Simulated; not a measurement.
# C5H8N2Si: results and run times by method

C5H8N2Si (SMILES Nc1cncc([SiH3])c1) has 16 atoms, and is taken here as neutral and with spin multiplicity 1. A run at the CCSD(T)/def2-SVP level (156 basis functions) needed 3.8 min, on 2 threads of an AMD EPYC (Zen 3).

Neighbour distances include: Si–C 1.89 Å, C–N 1.33 to 1.38 Å, C–C 1.41 to 1.42 Å, Si–H 1.50 to 1.51 Å. Single points, computed with an electronic-structure code. Hardware for each run: 2 threads of an AMD EPYC (Zen 3).

| Method | Basis | Energy (hartree) | Correlation energy (hartree) | Wall time | Notes |
| --- | --- | --- | --- | --- | --- |
| MP2 | def2-TZVPP (371 functions) | −593.26057 | −1.32363 | 79 s | 12 frozen orbitals |
| CCSD(T) | def2-SVP (156 functions) | −592.68284 | −1.18333 | 3.8 min | 12 frozen orbitals |

No ratio is drawn from the two times, since the runs differ in settings.

Another geometry was used too. Neighbour distances include: Si–C 1.88 Å, C–N 1.32 to 1.38 Å, C–C 1.39 to 1.40 Å, Si–H 1.46 to 1.47 Å. Single point, computed with an electronic-structure code. Settings: def2-SVP (156 functions); no search from other starts. r²SCAN-D4 took 11 s on 2 threads of an AMD EPYC (Zen 3). Result: energy −593.82043 hartree, HOMO–LUMO gap 3.90 eV.

The CCSD(T)/def2-SVP run was launched with `dft run input.yaml --threads 2 --pin off --max-ram 5220MiB --events-out events.jsonl --progress --plain --runs-dir runs`.

Times are wall-clock times, each measured once on a host shared with other jobs, which makes it rough. The times of the program are those of a development build of December 2026. Unless noted, its times include a search for a lower state from other starts. Results belong to these settings; their convergence is not shown here.
